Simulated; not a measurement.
# NaIn31O47 at 3 levels of theory: results, times and hardware

The system is a supercell of composition NaIn31O47 with a charge of −1 per cell. A run at the HSE06 level (79 atoms, 1×1×1 k mesh) finished in 4.4 min, on 8 threads of an Intel Xeon Platinum 8259CL (Cascade Lake), building on an earlier run. Every run below took under five minutes.

Cell: 79 atoms, edges of 10.289 Å, angles of 90°, 13.79 Å³ per atom. Single points with forces, run with an electronic-structure code. Settings: spin-polarised; total moment held. Each one ran with 8 threads of an Intel Xeon Platinum 8259CL (Cascade Lake).
- PBE (plane waves to 420 eV with PAW (an earlier set); 2×2×2 shifted mesh; started from an earlier run; also populations, field gradients and analysis of states): 2.3 min; gap 0.03 eV, largest force 0.139 eV/Å, net moment 1.00 μB
- r²SCAN (plane waves to 500 eV with PAW (an earlier set); 1×1×1 mesh): 43 s; gap 0.06 eV, largest force 0.292 eV/Å, net moment 1.00 μB
- HSE06 (plane waves to 420 eV with PAW (an earlier set); 1×1×1 mesh; started from an earlier run; also populations, field gradients and analysis of states): 4.4 min; gap 0.27 eV, largest force 0.445 eV/Å, net moment 1.00 μB

No ratio to PBE is drawn for r²SCAN or HSE06, since the runs differ in settings. At one k point in this cell, the results of HSE06 may be off.

The HSE06 run was launched with `dft run input.yaml --threads 8 --pin off --max-ram 19783MiB --backend cpu --events-out ev --progress --plain --runs-dir out`.

Each time is the wall time of a single run on a shared host, where other jobs can slow it. The program was a development build of December 2026, and later builds may differ in speed. With spin, its times can include a search for a lower state. Gaps lie between the cell's highest filled and lowest empty level on the k mesh. Results belong to these settings; their convergence is not shown here.
